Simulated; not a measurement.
What PBEsol and r²SCAN cost for PtCd2O4

The system is a crystal of composition PtCd2O4. A relaxation of cell and atoms at the r²SCAN+rVV10 level (7 atoms, 8×8×8 k mesh) finished in 58 s, on 4 threads of an Arm Neoverse V1.

Starting cell: 7 atoms, space group I4/mmm, edges of 6.453 Å, angles of 144.9°, 144.9° and 50.6°, 12.66 Å³ per atom. Relaxation of cell and atoms, run with an electronic-structure code. Settings: plane waves to 500 eV with PAW; an 8×8×8 k mesh; no spin polarisation. r²SCAN+rVV10 took 58 s on 4 threads of an Arm Neoverse V1. Result: relaxed volume 12.58 Å³/atom, no gap.

Starting cell: 7 atoms, space group I4/mmm, edges of 6.738 Å, angles of 148.3°, 148.3° and 45.4°, 12.01 Å³ per atom. Relaxation of cell and atoms, run with an electronic-structure code. Settings: plane waves to 420 eV with PAW; an 8×8×8 k mesh; no spin polarisation. PBEsol took 38 s on 4 threads of an Arm Neoverse V1. Result: relaxed volume 12.66 Å³/atom, no gap.

The r²SCAN+rVV10 run was launched with:
    dft run input.yaml --threads 4 --pin off --max-ram 4608MiB --backend cpu --events-out ev --progress --plain --runs-dir out

Times are wall-clock times, each measured once on a shared host, where other jobs can slow it. The times of the program are those of a development build of December 2026. The results hold for the settings shown, and need not be converged.
